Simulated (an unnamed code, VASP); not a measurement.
# How long does r²SCAN take for RuTeSe?

The system is a crystal of composition RuTeSe. A relaxation of cell and atoms at the r²SCAN+rVV10 level (6 atoms, 6×6×4 k mesh) took 30 min in VASP, with 1 MPI rank on an Intel Xeon (Emerald Rapids).

Starting cell: 6 atoms, space group P6_3/mmc, edges of 4.176, 4.176 and 7.865 Å, angles of 90°, 90° and 120°, 19.80 Å³ per atom. Relaxation of cell and atoms, run with VASP 6.6.1. Settings: plane waves to 550 eV with PAW (Ru_pv, Se, Te); a 6×6×4 k mesh; no spin polarisation. r²SCAN+rVV10 took 30 min with 1 MPI rank on an Intel Xeon (Emerald Rapids). Result: relaxed volume 20.43 Å³/atom, no gap.

The time of r²SCAN+rVV10 includes a first relaxation with PBE, which took 5.5 min.

Starting cell: 6 atoms, space group P1, edges of 4.154, 4.172 and 7.804 Å, angles of 89.1°, 90.8° and 119.5°, 19.62 Å³ per atom. Relaxation of cell and atoms, computed with the unnamed code. Settings: plane waves to 420 eV with PAW; a 6×6×2 k mesh; no spin polarisation. PBEsol result: relaxed volume 19.86 Å³/atom, no gap.

Each step of the r²SCAN+rVV10 run was launched with `mpirun -np 1 vasp_std > vasp.out`.

Each time is the wall time of a single run on a shared host, where other jobs can slow it. The results hold for the settings shown, and need not be converged.
